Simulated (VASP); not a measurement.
Timings for HgF3: PBE and r²SCAN

The system is a crystal of composition HgF3. A run at the r²SCAN level (4 atoms, 12×12×12 k mesh) needed 6.5 min in VASP, with 1 MPI rank on an AMD EPYC (Zen 5).

Cell: 4 atoms, space group Fm-3m, edges of 4.049 Å, angles of 60°, 11.74 Å³ per atom. Single points with populations, run with VASP 6.6.1. Settings: a 12×12×12 k mesh; spin-polarised.

Method  Basis                Gap (eV)  Pressure (GPa)  Net moment (μB)  Wall time  Hardware                      Notes
PBE     PAW (F, Hg), 600 eV  none      2.2             1.00             97 s       1 MPI rank, Intel Xeon        also fields on a grid
r²SCAN  PAW (F, Hg), 520 eV  none      −3.6            1.00             6.5 min    1 MPI rank, AMD EPYC (Zen 5)

No ratio is drawn from the two times, since the runs differ in hardware and settings. The time of r²SCAN includes a first step with PBE, which took 1.7 min.

Each step of the r²SCAN run was launched with:
    mpirun -np 1 vasp_std > vasp.out

Times are wall-clock times, each measured once on a host shared with other jobs, which makes it rough. The results hold for the settings shown, and need not be converged.
